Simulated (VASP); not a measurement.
# AlRh (Pm-3m) in VASP: elastic constants with PBEsol

Aim: the elastic constants of AlRh with PBEsol.

Program: VASP 6.6.1. These are calculated values, not measurements. Logs are shortened: lines on timing, memory, paths and dates and some standing lists are left out, and cuts for length are marked.

**1. The cell of the first run**

Symmetry: Pm-3m, No. 221, cubic system. Conventional cell: a = 2.895 Å, b = 2.895 Å, c = 2.895 Å, α = 90.00°, β = 90.00°, γ = 90.00°. Al (site symmetry m-3m) has 8 Rh at 2.51 Å and 6 Al at 2.90 Å within 3.3 Å. Within 3.3 Å of Rh (site symmetry m-3m) lie 8 Al at 2.51 Å and 6 Rh at 2.90 Å.

**2. Elastic constants, PBEsol**

Contents of INCAR:

```
SYSTEM = AlRh
PREC     = Accurate       ! precision mode
ENCUT    = 600            ! plane-wave cutoff, eV
EDIFF    = 1E-8           ! SCF threshold, eV
ISMEAR   = -1             ! smearing method
SIGMA    = 0.1            ! smearing width, eV
LREAL    = .FALSE.        ! projectors in reciprocal space
LASPH    = .TRUE.         ! aspherical terms in the spheres
NELM     = 80             ! most SCF steps
ALGO     = Normal         ! electronic algorithm
ISIF     = 3              ! what is computed and relaxed
LWAVE    = .FALSE.        ! write WAVECAR
LCHARG   = .FALSE.        ! write CHGCAR
GGA      = PS             ! functional
NBANDS   = 16             ! bands
IBRION   = 6              ! ionic algorithm
NFREE    = 2            
POTIM    = 0.015          ! step
NSW      = 1              ! ionic steps
```

Contents of KPOINTS:

```
Automatic mesh
0
G
  14 14 14
  0 0 0
```

Contents of POSCAR:

```
AlRh
1.0
    2.8950551217      0.0000000000      0.0000000000
    0.0000000000      2.8950551217      0.0000000000
    0.0000000000      0.0000000000      2.8950551217
Al Rh
1 1
Direct
    0.0000000000      0.0000000000      0.0000000000
    0.5000000000      0.5000000000      0.5000000000
```

Potentials or basis: VASP PAW PBE potentials, release 64 (Al, Rh_pv).

Launch:

```sh
$ cat potpaw_PBE.64/Al/POTCAR potpaw_PBE.64/Rh_pv/POTCAR > POTCAR
$ mpirun -np 1 vasp_std > vasp.out
```

OUTCAR:

```text
SYSTEM = AlRh
   PREC = Accurate
   ENCUT = 600
   EDIFF = 1E-8
   ISMEAR = -1
   LREAL = .FALSE.
   LASPH = .TRUE.
   NELM = 80
   ISIF = 3
   GGA = PS
   IBRION = 6
   NFREE = 2
   POTIM = 0.015
   NSW = 1

 ion  position               nearest neighbor table
   1  0.000  0.000  0.000-   2 2.51   2 2.51   2 2.51   2 2.51   2 2.51   2 2.51   2 2.51   2 2.51

   2  0.500  0.500  0.500-   1 2.51   1 2.51   1 2.51   1 2.51   1 2.51   1 2.51   1 2.51   1 2.51

  LATTYP: Found a simple cubic cell.
 ALAT       =     2.8950551217

  Lattice vectors:

 A1 = (   2.8950551217,   0.0000000000,   0.0000000000)
 A2 = (   0.0000000000,   2.8950551217,   0.0000000000)
 A3 = (   0.0000000000,   0.0000000000,   2.8950551217)

Analysis of symmetry for initial positions (statically):
=====================================================================
 Subroutine PRICEL returns:
 Original cell was already a primitive cell.

 Routine SETGRP: Setting up the symmetry group for a
 simple cubic supercell.

 Subroutine GETGRP returns: Found 48 space group operations
 (whereof 48 operations were pure point group operations)
 out of a pool of 48 trial point group operations.

The static configuration has the point symmetry O_h .

Analysis of symmetry for dynamics (positions and initial velocities):
=====================================================================
 Subroutine PRICEL returns:
 Original cell was already a primitive cell.

 Routine SETGRP: Setting up the symmetry group for a
 simple cubic supercell.

 Subroutine GETGRP returns: Found 48 space group operations
 (whereof 48 operations were pure point group operations)
 out of a pool of 48 trial point group operations.

The dynamic configuration has the point symmetry O_h .

 Subroutine INISYM returns: Found 48 space group operations
 (whereof 48 operations are pure point group operations),
 and found     1 'primitive' translations

[... 349 lines left out ...]
      6       7.2930      2.00000
[... 433 lines left out ...]
      3     -33.9722      2.00000
      4       4.4063      2.00000
      5       7.1565      2.00000
      6       8.4134      2.00000
[... 8 lines left out ...]
     15      26.9042      0.00000
     16      28.8916      0.00000

 [... further k-points ...]

------------------------ aborting loop because EDIFF is reached ----------------------------------------

  FORCE on cell =-STRESS in cart. coord.  units (eV):
  Direction    XX          YY          ZZ          XY          YZ          ZX
  --------------------------------------------------------------------------------------
  -------------------------------------------------------------------------------------
  Total        3.0451859      3.0481662      3.0481662      0.0000000      0.0000000      0.0000000
  in kB      201.0730601    201.2698485    201.2698485      0.0000000      0.0000000      0.0000000
  external PRESSURE =     201.2042524 kB  Pullay stress =       0.0000000 kB
[... 17 lines left out ...]
  FREE ENERGIE OF THE ION-ELECTRON SYSTEM (eV)
  ---------------------------------------------------
  free  energy   TOTEN  =       -14.2997971671 eV

  energy  without entropy=      -14.2852985512  energy(sigma->0) =      -14.29254786

 INTERNAL STRAIN TENSORS FROM STRAINED CELLS
 ============================================

 INTERNAL STRAIN TENSOR FOR ION    1 for displacements in x,y,z  (eV/Angst):
          X           Y           Z          XY          YZ          ZX
  --------------------------------------------------------------------------------
  x     0.00000     0.00000     0.00000     0.00000     0.00000    -0.00000
  y     0.00000     0.00000     0.00000     0.00000     0.00000     0.00000
  z     0.00000     0.00000     0.00000     0.00000     0.00000     0.00000

 INTERNAL STRAIN TENSORS FROM DISPLACED ATOMS
 ============================================

 INTERNAL STRAIN TENSOR FOR ION    1 for displacements in x,y,z  (eV/Angst):
          X           Y           Z          XY          YZ          ZX
  --------------------------------------------------------------------------------
  x     0.00000     0.00000     0.00000     0.00000     0.00000     0.00000
  y     0.00000     0.00000     0.00000     0.00000     0.00000     0.00000
  z     0.00000     0.00000     0.00000     0.00000     0.00000     0.00000

 INTERNAL STRAIN TENSOR FOR ION    2 for displacements in x,y,z  (eV/Angst):
          X           Y           Z          XY          YZ          ZX
  --------------------------------------------------------------------------------
  x     0.00000     0.00000     0.00000     0.00000     0.00000     0.00000
  y     0.00000     0.00000     0.00000     0.00000     0.00000     0.00000
  z     0.00000     0.00000     0.00000     0.00000     0.00000     0.00000

 Eigenvectors and eigenvalues of the dynamical matrix
 ----------------------------------------------------

   1 f  =   10.248725 THz    64.394637 2PiTHz  341.860663 cm-1    42.385301 meV
             X         Y         Z           dx          dy          dz
      0.000000  0.000000  0.000000    -0.890079    0.000001    0.000000
      1.447528  1.447528  1.447528     0.455806   -0.000001    0.000000
[... 21 lines left out ...]
   6 f/i=    0.000405 THz     0.002543 2PiTHz    0.013503 cm-1     0.001674 meV
             X         Y         Z           dx          dy          dz
      0.000000  0.000000  0.000000     0.322113   -0.322493    0.000000
      1.447528  1.447528  1.447528     0.629009   -0.629753    0.000000

--------------------------------------------------------------------------------------------------------

 ELASTIC MODULI CONTR FROM IONIC RELAXATION (kBar)
 Direction    XX          YY          ZZ          XY          YZ          ZX
 --------------------------------------------------------------------------------
 XX           0.0000      0.0000      0.0000      0.0000      0.0000      0.0000
 YY           0.0000      0.0000      0.0000      0.0000      0.0000      0.0000
 ZZ           0.0000      0.0000      0.0000      0.0000      0.0000      0.0000
 XY           0.0000      0.0000      0.0000      0.0000      0.0000      0.0000
 YZ           0.0000      0.0000      0.0000      0.0000      0.0000      0.0000
 ZX           0.0000      0.0000      0.0000      0.0000      0.0000      0.0000
 --------------------------------------------------------------------------------

 TOTAL ELASTIC MODULI (kBar)
 Direction    XX          YY          ZZ          XY          YZ          ZX
 --------------------------------------------------------------------------------
 XX        4381.5621   2004.5611   2004.5611      0.0000     -0.0000      0.0000
 YY        2004.5611   4381.5621   2004.5611      0.0000      0.0000      0.0000
 ZZ        2004.5611   2004.5611   4381.5621     -0.0000      0.0000     -0.0000
 XY           0.0000      0.0000     -0.0000   1599.9791      0.0000      0.0000
 YZ          -0.0000      0.0000      0.0000      0.0000   1599.9791      0.0000
 ZX           0.0000      0.0000     -0.0000      0.0000      0.0000   1599.9791
 --------------------------------------------------------------------------------
```

OSZICAR:

```text
N       E                     dE             d eps       ncg     rms          rms(c)
DAV:   1     0.145054094546E+03    0.14505E+03   -0.11339E+04  3840   0.127E+03
DAV:   2    -0.125096976755E+02   -0.15756E+03   -0.15141E+03  4384   0.346E+02
DAV:   3    -0.149818914275E+02   -0.24722E+01   -0.24685E+01  4640   0.457E+01
[... 194 lines left out ...]
DAV:   3    -0.142998705848E+02    0.32906E-04   -0.21872E-03 12328   0.383E-01    0.768E-02
DAV:   4    -0.142997966798E+02    0.73905E-04   -0.16157E-04 10720   0.155E-01    0.143E-02
DAV:   5    -0.142997973093E+02   -0.62947E-06   -0.10994E-05 10536   0.327E-02    0.795E-03
DAV:   6    -0.142997971263E+02    0.18295E-06   -0.69579E-07 11360   0.741E-03    0.297E-03
DAV:   7    -0.142997971711E+02   -0.44784E-07   -0.10104E-07 11464   0.302E-03    0.368E-04
DAV:   8    -0.142997971671E+02    0.40382E-08   -0.10806E-08  5928   0.116E-03
  17 F= -.14299797E+02 E0= -.14292548E+02  d E =-.144986E-01
```

stdout:

```text
POSCAR found type information on POSCAR AlRh
 POSCAR found :  2 types and       2 ions
 scaLAPACK will be used
 -----------------------------------------------------------------------------
|                                                                             |
|                                                                             |
|     You enforced a specific xc type in the INCAR file but a different       |
|     I HOPE YOU KNOW WHAT YOU ARE DOING!                                     |
|                                                                             |
[... 33 lines left out ...]
 Finite differences progress:
 bond charge predicted
 Finite differences progress:
 bond charge predicted
 Finite differences progress:
 bond charge predicted
 Finite differences progress:
 bond charge predicted
 Finite differences progress:
 bond charge predicted
 Finite differences progress:
```

It took 17 min on 1 thread of Intel Xeon Platinum 8488C (Sapphire Rapids), shared host; peak memory 0.68 GiB.

What came out:

* Elastic constants C11, C12, C44: 458, 221, 160 GPa
* Voigt bulk modulus: 300 GPa
* Highest phonon frequency at Γ: 342 cm⁻¹

Phonon frequencies in cm⁻¹ (negative: imaginary):
```
              q point        frequencies
(0.000, 0.000, 0.000)  0 0 0 342 342 342
```

Elastic tensor in Voigt notation (GPa, in the Cartesian axes of the cell as first typed):
```
458 221 221   0   0   0
221 458 221   0   0   0
221 221 458   0   0   0
  0   0   0 160   0   0
  0   0   0   0 160   0
  0   0   0   0   0 160
```

Clamped-ion elastic tensor (GPa):
```
458 221 221   0   0   0
221 458 221   0   0   0
221 221 458   0   0   0
  0   0   0 160   0   0
  0   0   0   0 160   0
  0   0   0   0   0 160
```

Pressure term: the cell is under a pressure of 20.1 GPa, the mean of the first three numbers on the first "in kB" line of OUTCAR. That line isn't among those quoted here. By convention, VASP's IBRION = 6 tables give the curvature of the energy in logarithmic strain, while the moduli and stability follow from the slopes of stress against strain. In a stressed cell the two differ by the pressure in the nine constants of the upper-left block (C11, C12, …, C33). So 20.1 GPa was added to those nine, and the others, such as C44, are unchanged. That makes C11 458 GPa in place of 438, and the Voigt bulk modulus 300 GPa in place of 280. The table in the OUTCAR excerpt is as VASP printed it.

Caveat: the cell is under stress, which shifts elastic constants; the PAW data sets were made with another functional, which shifts forces and pressure a little.
